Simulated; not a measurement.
# The cost of calculations on CFOSi

CFOSi (SMILES [C]O[Si]F) has 4 atoms, and is taken here as neutral and with spin multiplicity 2. A run at the r²SCAN-D4/def2-SVP level (60 basis functions) finished in 1.2 s, on 1 thread of an Intel Xeon 6975P-C (Granite Rapids). Every run below took under ten seconds.

Neighbour distances: Si–F 1.64 Å, Si–O 1.69 Å, C–O 1.19 Å. Single points, run with an electronic-structure code. Settings: unrestricted. Hardware for each run: 1 thread of an Intel Xeon 6975P-C (Granite Rapids).

| Method | Basis | Energy (hartree) | Wall time | Notes |
| --- | --- | --- | --- | --- |
| r²SCAN-D4 | def2-SVP (60 functions) | −502.20722 | 1.2 s | no search from other starts |
| HF | STO-3G (24 functions) | −494.78516 | 0.22 s |  |

No ratio is drawn from the two times, since the runs differ in settings.

The r²SCAN-D4/def2-SVP run was launched with `dft run input.yaml --threads 1 --pin off --max-ram 2610MiB --events-out events.jsonl --progress --plain --runs-dir runs`.

Times are wall-clock times, each measured once on a host shared with other jobs, which makes it rough. The times of the program are those of a development build of December 2026. Unless noted, its times include a search for a lower state from other starts. The results hold for the settings shown, and need not be converged.
